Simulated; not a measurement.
# What HF and r²SCAN cost for CH5ClFSi2

CH5ClFSi2 has 10 atoms, and is taken here with a charge of +1 and with spin multiplicity 1. A run at the r²SCAN-D4/def2-SVP level (107 basis functions) took 1.1 s, on 2 threads of an Intel Xeon 6975P-C (Granite Rapids). Every run below took under ten seconds.

Neighbour distances include: Si–Cl 1.96 Å, Si–C 1.80 to 1.81 Å, Si–H 1.45 to 1.46 Å, F–H 0.93 Å. No bond of normal length joins CH4ClSi2 and HF, which come within 2.30 Å. Single points, run with an electronic-structure code. Each run used 2 threads of an Intel Xeon 6975P-C (Granite Rapids).

| Method | Basis | Energy (hartree) | HOMO–LUMO gap (eV) | Wall time | Notes |
| --- | --- | --- | --- | --- | --- |
| r²SCAN-D4 | def2-SVP (107 functions) | −1179.27069 | 3.25 | 1.1 s | no search from other starts |
| HF | STO-3G (42 functions) | −1163.87821 | – | 0.12 s |  |

No cost ratio is given, since the runs differ in settings.

The r²SCAN-D4/def2-SVP run was launched with `dft run input.yaml --threads 2 --pin off --max-ram 4350MiB --events-out events.jsonl --progress --plain --runs-dir runs`.

Each time is the wall time of a single run on a shared host, where other jobs can slow it. The times of the program are those of a development build of December 2026. Unless noted, its times include a search for a lower state from other starts. Results belong to these settings; their convergence is not shown here.
